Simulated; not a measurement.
# The cost of calculations on CH2F3V

CH2F3V has 7 atoms, and is taken here as neutral and with spin multiplicity 3, which need not be its ground state. A run at the PBE0-D4/def2-TZVP level (181 basis functions) finished in 7.0 s, on 4 threads of an Arm Neoverse V2. Every run below took under ten seconds.

Neighbour distances: V–F 1.70 to 1.73 Å, V–C 1.77 Å, C–H 1.10 Å. Single points, run with an electronic-structure code. Settings: def2-TZVP (181 functions); unrestricted; no search from other starts. Each run used 4 threads of an Arm Neoverse V2.
- PBE-D4 (started from an earlier run): 3.0 s; energy −1282.53460 hartree
- r²SCAN-D4 (started from an earlier run): 7.0 s; energy −1282.91661 hartree
- PBE0-D4: 7.0 s; energy −1282.52163 hartree

No ratio to PBE-D4 is drawn for r²SCAN-D4 or PBE0-D4, because of different settings or a start from an earlier run.

The PBE0-D4 run was launched with `dft run in.yaml --threads 4 --pin off --events-out ev --progress --plain --max-ram 3916MiB`.

Times are wall-clock times, each measured once on a shared host, where other jobs can slow it. The program was a development build of December 2026, and later builds may differ in speed. Results belong to these settings; their convergence is not shown here.
